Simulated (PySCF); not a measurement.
# C6H7BClO2 at 2 levels of theory: results, times and hardware

C6H7BClO2 (SMILES O[BH-](O)c1cccc(Cl)c1) has 17 atoms, and is taken here with a charge of −1 and with spin multiplicity 1. An NMR calculation at the PBE0/pcSseg-1 level (212 basis functions) needed 35 s in PySCF, on 1 thread of an Arm Neoverse V1. Every run below took under a minute.

Neighbour distances include: C–Cl 1.77 Å, B–O 1.48 Å, C–C 1.39 to 1.40 Å, B–C 1.63 Å. NMR calculation, run with PySCF 2.14.0 (with in-house routines). Settings: pcSseg-1 (212 functions); density fitting. PBE0 took 35 s on 1 thread of an Arm Neoverse V1. Result: mean C shielding 42.8 ppm, mean H shielding 26.73 ppm, HOMO–LUMO gap 5.75 eV.

The geometry is the same as above. Single point with fields on a grid, run with PySCF 2.14.0 (with in-house routines). Settings: ma-def2-SVP (219 functions); density fitting. ωB97X-D3(BJ) took 30 s on 1 thread of an Arm Neoverse V1. Result: energy −868.22992 hartree, HOMO–LUMO gap 8.96 eV.

Times are wall-clock times, each measured once on a host shared with other jobs, which makes it rough. The results hold for the settings shown, and need not be converged.
